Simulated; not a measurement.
# What MP2 and CCSD(T) cost for C2H6Cl2Zr

C2H6Cl2Zr has 11 atoms, and is taken here as neutral and with spin multiplicity 3, which need not be its ground state. A run at the CCSD(T)/def2-SVP level (125 basis functions) needed 67 s, on 2 threads of an Intel Xeon Gold 6455B (Sapphire Rapids). Every run below took under five minutes.

Neighbour distances: Zr–Cl 2.36 Å, Zr–C 2.34 Å, Zr–H 2.53 Å, C–H 1.09 to 1.11 Å. Single points, run with an electronic-structure code. Settings: unrestricted; core potential. Each one ran with 2 threads of an Intel Xeon Gold 6455B (Sapphire Rapids).
- MP2 (def2-TZVPP, 286 functions; 12 frozen orbitals): 34 s; energy −1045.95996 hartree, correlation energy −1.06699 hartree
- CCSD(T) (def2-SVP, 125 functions; 12 frozen orbitals): 67 s; energy −1045.34822 hartree, correlation energy −0.86927 hartree

No ratio is drawn from the two times, since the runs differ in settings.

The CCSD(T)/def2-SVP run was launched with `dft run input.yaml --threads 2 --pin off --max-ram 5220MiB --events-out events.jsonl --progress --plain --runs-dir runs`.

Each time is the wall time of a single run on a shared host, where other jobs can slow it. The program was a development build of December 2026, and later builds may differ in speed. Unless noted, its times include a search for a lower state from other starts. Results belong to these settings; their convergence is not shown here.
